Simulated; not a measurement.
The cost of calculations on BSi2H5OF

BSi2H5OF (SMILES BO[SiH](F)[SiH2]) has 10 atoms, and is taken here as neutral and with spin multiplicity 2. A run at the CCSD(T)/def2-SVP level (103 basis functions) finished in 30 s, on 2 threads of an Arm Neoverse V2. Every run below took under a minute.

Neighbour distances include: Si–Si 2.34 Å, Si–F 1.61 Å, Si–O 1.67 Å, B–O 1.36 Å. Single points, computed with an electronic-structure code. Settings: unrestricted. Each one ran with 2 threads of an Arm Neoverse V2.

Method   Basis                       Energy (hartree)  Correlation energy (hartree)  Wall time  Notes
MP2      def2-TZVPP (247 functions)  −780.78751        −0.80189                      9.3 s      13 frozen orbitals
CCSD(T)  def2-SVP (103 functions)    −780.20894        −0.68955                      30 s       13 frozen orbitals

No cost ratio is given, since the runs differ in settings.

Another geometry was used too. Neighbour distances include: Si–Si 2.26 Å, Si–F 1.61 Å, Si–O 1.62 Å, B–O 1.31 Å. Single point, computed with an electronic-structure code. Settings: def2-SVP (103 functions); unrestricted; no search from other starts. r²SCAN-D4 took 3.9 s on 2 threads of an Arm Neoverse V2. Result: energy −781.48523 hartree.

The CCSD(T)/def2-SVP run was launched with:
    dft run input.yaml --threads 2 --pin off --max-ram 4350MiB --events-out events.jsonl --progress --plain --runs-dir runs

Times are wall-clock times, each measured once on a host shared with other jobs, which makes it rough. The times of the program are those of a development build of December 2026. Unless noted, its times include a search for a lower state from other starts. Results belong to these settings; their convergence is not shown here.
